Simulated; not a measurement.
# CH4B2F: results and run times by method

CH4B2F (SMILES B[CH+]BF) has 8 atoms, and is taken here with a charge of +1 and with spin multiplicity 1. A geometry optimisation at the PBE0-D4/def2-TZVP level (148 basis functions) took 77 s, on 2 threads of an Arm Neoverse V1. Every run below took under five minutes.

Neighbour distances at the start: B–F 1.28 Å, B–C 1.45 to 1.55 Å, C–H 1.09 Å, B–H 1.17 to 1.18 Å. Geometry optimisations, computed with an electronic-structure code.

| Method | Basis | Energy (hartree) | Wall time | Hardware |
| --- | --- | --- | --- | --- |
| B3LYP-D4 | def2-SVP (76 functions) | −189.63139 | 64 s | 1 thread, Arm Neoverse V1 |
| PBE0-D4 | def2-TZVP (148 functions) | −189.61721 | 77 s | 2 threads, Arm Neoverse V1 |

No cost ratio is given, since the runs differ in hardware and settings.

The PBE0-D4/def2-TZVP run was launched with `dft run in.yaml --threads 2 --pin off --events-out ev --progress --plain --max-ram 4352MiB`.

Each time is the wall time of a single run on a host shared with other jobs, which makes it rough. The program was a development build of December 2026, and later builds may differ in speed. Unless noted, its times include a search for a lower state from other starts. The results hold for the settings shown, and need not be converged.
